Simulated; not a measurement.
La2RhP3: results and run times by method

The system is a crystal of composition La2RhP3. A relaxation of cell and atoms at the r²SCAN+rVV10 level (6 atoms, 6×6×4 k mesh) took 4.1 min, on 2 threads of an Arm Neoverse V2.

Starting cell: 6 atoms, space group Pmm2, edges of 4.093, 4.161 and 7.087 Å, angles of 90°, 20.12 Å³ per atom. Relaxation of cell and atoms, run with an electronic-structure code. Settings: plane waves to 500 eV with PAW; a 6×6×4 k mesh; no spin polarisation. r²SCAN+rVV10 took 4.1 min on 2 threads of an Arm Neoverse V2. Result: relaxed volume 20.93 Å³/atom, no gap.

Starting cell: 6 atoms, space group P1, edges of 3.969, 4.141 and 6.976 Å, angles of 90.5°, 89.7° and 89.2°, 19.11 Å³ per atom. Relaxation of cell and atoms, computed with an electronic-structure code. Settings: plane waves to 420 eV with PAW; a 4×4×4 k mesh; no spin polarisation. PBEsol took 71 s on 2 threads of an Arm Neoverse V2. Result: relaxed volume 19.83 Å³/atom, no gap.

The r²SCAN+rVV10 run was launched with:
    dft run input.yaml --threads 2 --pin off --max-ram 2211MiB --backend cpu --events-out ev --progress --plain --runs-dir out

Each time is the wall time of a single run on a host shared with other jobs, which makes it rough. The program was a development build of December 2026, and later builds may differ in speed. Results belong to these settings; their convergence is not shown here.
